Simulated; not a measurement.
# What r²SCAN and PBE0 cost for C2H6Se

C2H6Se (SMILES CC[SeH]) has 9 atoms, and is taken here as neutral and with spin multiplicity 3, which need not be its ground state. A run at the PBE0/def2-TZVPD level (185 basis functions) took 8.4 s, on 2 threads of an Arm Neoverse V2. Every run below took under ten seconds.

Neighbour distances: C–Se 1.99 Å, C–C 1.52 Å, Se–H 1.47 Å, C–H 1.09 to 1.10 Å. Single point, computed with an electronic-structure code. Settings: def2-TZVPD (185 functions); unrestricted. PBE0 took 8.4 s on 2 threads of an Arm Neoverse V2. Result: energy −2480.85826 hartree.

Another geometry was used too. Neighbour distances: C–Se 1.98 Å, C–C 1.51 Å, Se–H 1.45 Å, C–H 1.09 Å. Single point, run with an electronic-structure code. Settings: def2-SVP (90 functions); unrestricted; no search from other starts. r²SCAN-D4 took 2.4 s on 2 threads of an Arm Neoverse V2. Result: energy −2480.79033 hartree.

The PBE0/def2-TZVPD run was launched with `dft run input.yaml --threads 2 --pin off --max-ram 4350MiB --events-out events.jsonl --progress --plain --runs-dir runs`.

Each time is the wall time of a single run on a shared host, where other jobs can slow it. The program was a development build of December 2026, and later builds may differ in speed. Unless noted, its times include a search for a lower state from other starts. Results belong to these settings; their convergence is not shown here.
